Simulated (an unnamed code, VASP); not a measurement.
# Mg31Te32 at 2 levels of theory: results, times and hardware

The system is a supercell of composition Mg31Te32 with a charge of −1 per cell. A run at the HSE06 level (63 atoms, 1×1×1 shifted k mesh) needed 2.0 min in the unnamed code, on one NVIDIA GB200 GPU and 8 threads of an Arm Neoverse V2.

Cell: 63 atoms, edges of 12.878 Å, angles of 90°, 33.90 Å³ per atom. Single point with forces, populations and analysis of states, run with the unnamed code. Settings: plane waves to 420 eV with PAW; a 1×1×1 shifted k mesh; spin-polarised; symmetry off. HSE06 took 2.0 min on one NVIDIA GB200 GPU and 8 threads of an Arm Neoverse V2. Result: largest force 0.180 eV/Å.

At one k point in this cell, the results of HSE06 may be off.

The cell is the same as above. Single point with forces, stress, populations and fields on a grid, computed with VASP 6.6.1. Settings: plane waves to 400 eV with PAW (Mg, Te); a 1×1×1 shifted k mesh; spin-polarised; symmetry off; PBEsol. Result: largest force 0.032 eV/Å, net moment 0.74 μB.

The HSE06 run was launched with `dft run in.yaml --threads 8 --pin off --max-ram 118750MiB --runs-dir r --events-out ev --progress --plain --backend cuda --devices 0, --max-vram 170GiB`.

Times are wall-clock times, each measured once on a shared host, where other jobs can slow it. Other jobs may have used the GPU too. The unnamed code was a development build of December 2026, and later builds may differ in speed. With spin, its times can include a search for a lower state. Results belong to these settings; their convergence is not shown here.
